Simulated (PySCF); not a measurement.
# CErO: results and run times by method

CErO has 3 atoms, and is taken here with a charge of +3 and with spin multiplicity 1. A run at the CAM-B3LYP level (61 basis functions) needed 1.8 s in PySCF, on 2 threads of an Arm Neoverse V1, building on an earlier run. Every run below took under ten seconds.

Neighbour distances: Er–C 2.53 Å, C–O 1.11 Å. Single points with forces, computed with PySCF 2.14.0. Settings: Er lcecp-1-SVP with ECP57, C def2-SVP, O def2-SVP (61 functions); density fitting; 11 f electrons in the core, outside the multiplicity; started from an earlier run. Each run used 2 threads of an Arm Neoverse V1.

| Method | Energy (hartree) | HOMO–LUMO gap (eV) | Wall time |
| --- | --- | --- | --- |
| BP86 | −150.07525 | 4.92 | 1.6 s |
| TPSS | −150.05665 | 5.19 | 2.0 s |
| r²SCAN | −149.99066 | 5.83 | 1.9 s |
| CAM-B3LYP | −149.95341 | 10.04 | 1.8 s |

No ratio to BP86 is drawn for TPSS, r²SCAN or CAM-B3LYP, because of a start from an earlier run.

The CAM-B3LYP run was launched with `OMP_NUM_THREADS=2 python run.py`.

Each time is the wall time of a single run on a host shared with other jobs, which makes it rough. The results hold for the settings shown, and need not be converged.
